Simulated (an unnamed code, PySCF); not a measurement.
# Timings for C5H5O3P: r²SCAN, CCSD(T) and more

C5H5O3P (SMILES COC(=O)c1cocp1) has 14 atoms, and is taken here as neutral and with spin multiplicity 1. A run at the CCSD(T)/def2-SVP level (155 basis functions) took 62 s in the unnamed code, on 4 threads of an Arm Neoverse V1.

Neighbour distances: C–P 1.71 to 1.79 Å, C–O 1.20 to 1.42 Å, C–C 1.36 to 1.47 Å, C–H 1.09 to 1.10 Å. Single points, run with the unnamed code. Hardware for each run: 4 threads of an Arm Neoverse V1.

| Method | Basis | Energy (hartree) | Correlation energy (hartree) | Wall time | Notes |
| --- | --- | --- | --- | --- | --- |
| MP2 | def2-TZVPP (360 functions) | −759.35588 | −1.62773 | 15 s | 13 frozen orbitals |
| CCSD(T) | def2-SVP (155 functions) | −758.52721 | −1.40426 | 62 s | 13 frozen orbitals |

No cost ratio is given, since the runs differ in settings.

Another geometry was used too. Neighbour distances: C–P 1.71 to 1.78 Å, C–O 1.21 to 1.42 Å, C–C 1.37 to 1.46 Å, C–H 1.08 to 1.09 Å. NMR calculation with field gradients and fields on a grid, computed with PySCF 2.14.0 (with in-house routines). Settings: pcSseg-1 (185 functions); density fitting; PBE0. Result: mean C shielding 43.4 ppm, mean H shielding 25.72 ppm, HOMO–LUMO gap 5.99 eV.

Neighbour distances: C–P 1.71 to 1.78 Å, C–O 1.21 to 1.42 Å, C–C 1.37 to 1.46 Å, C–H 1.08 to 1.09 Å. Single point, computed with the unnamed code. Settings: def2-SVP (155 functions); no search from other starts. r²SCAN-D4 took 2.5 s on 4 threads of an Arm Neoverse V1. Result: energy −759.88598 hartree.

The CCSD(T)/def2-SVP run was launched with `dft run input.yaml --threads 4 --pin off --max-ram 7830MiB --events-out events.jsonl --progress --plain --runs-dir runs`.

Times are wall-clock times, each measured once on a host shared with other jobs, which makes it rough. The times of the unnamed code are those of a development build of December 2026. Unless noted, its times include a search for a lower state from other starts. The results hold for the settings shown, and need not be converged.
